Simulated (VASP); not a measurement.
# BeAu3: results and run times by method

The system is a crystal of composition BeAu3. A relaxation of cell and atoms at the r²SCAN-D4 level (4 atoms, 11×11×11 k mesh) finished in 14 min in VASP, with 1 MPI rank on an Intel Xeon.

Starting cell: 4 atoms, space group Fm-3m, edges of 4.504 Å, angles of 60°, 16.15 Å³ per atom. Relaxations of cell and atoms, run with VASP 6.6.1. Settings: no spin polarisation.
- PBE (plane waves to 600 eV with PAW (Au, Be); 13×13×13 mesh): 3.1 min with 1 MPI rank on an AMD EPYC (Zen 5); relaxed volume 16.11 Å³/atom, no gap
- PBEsol (plane waves to 600 eV with PAW (Au, Be); 7×7×7 mesh): 49 s with 1 MPI rank on an Intel Xeon 6975P-C (Granite Rapids); relaxed volume 15.44 Å³/atom, no gap
- r²SCAN-D4 (plane waves to 660 eV with PAW (Au, Be); 11×11×11 mesh): 14 min with 1 MPI rank on an Intel Xeon; relaxed volume 15.64 Å³/atom, no gap

No ratio to PBE is drawn for r²SCAN-D4, since the runs differ in hardware and settings. The time of r²SCAN-D4 includes a first relaxation with PBE, which took 2.4 min.

Each step of the r²SCAN-D4 run was launched with `mpirun -np 1 vasp_std > vasp.out`.

Each time is the wall time of a single run on a host shared with other jobs, which makes it rough. Results belong to these settings; their convergence is not shown here.
